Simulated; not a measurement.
# InSi2HF2 at 2 levels of theory: results, times and hardware

InSi2HF2 (SMILES F[Si]1=[Si](F)[InH]1) has 6 atoms, and is taken here as neutral and with spin multiplicity 1. A run at the r²SCAN-D4/def2-SVP level (95 basis functions) took 1.9 s, on 1 thread of an Intel Xeon 6975P-C (Granite Rapids). Every run below took under ten seconds.

Neighbour distances: In–Si 2.90 to 2.91 Å, Si–Si 2.35 Å, Si–F 1.72 Å, In–H 2.10 Å. Single points, run with an electronic-structure code. Each run used 1 thread of an Intel Xeon 6975P-C (Granite Rapids).

| Method | Basis | Energy (hartree) | HOMO–LUMO gap (eV) | Wall time | Notes |
| --- | --- | --- | --- | --- | --- |
| r²SCAN-D4 | def2-SVP (95 functions) | −968.98048 | 0.50 | 1.9 s | no search from other starts; core potential |
| HF | STO-3G (56 functions) | −6450.56718 | – | 0.77 s |  |

No cost ratio is given, since the runs differ in settings.

The r²SCAN-D4/def2-SVP run was launched with `dft run input.yaml --threads 1 --pin off --max-ram 2610MiB --events-out events.jsonl --progress --plain --runs-dir runs`.

Each time is the wall time of a single run on a host shared with other jobs, which makes it rough. The times of the program are those of a development build of December 2026. Unless noted, its times include a search for a lower state from other starts. The results hold for the settings shown, and need not be converged.
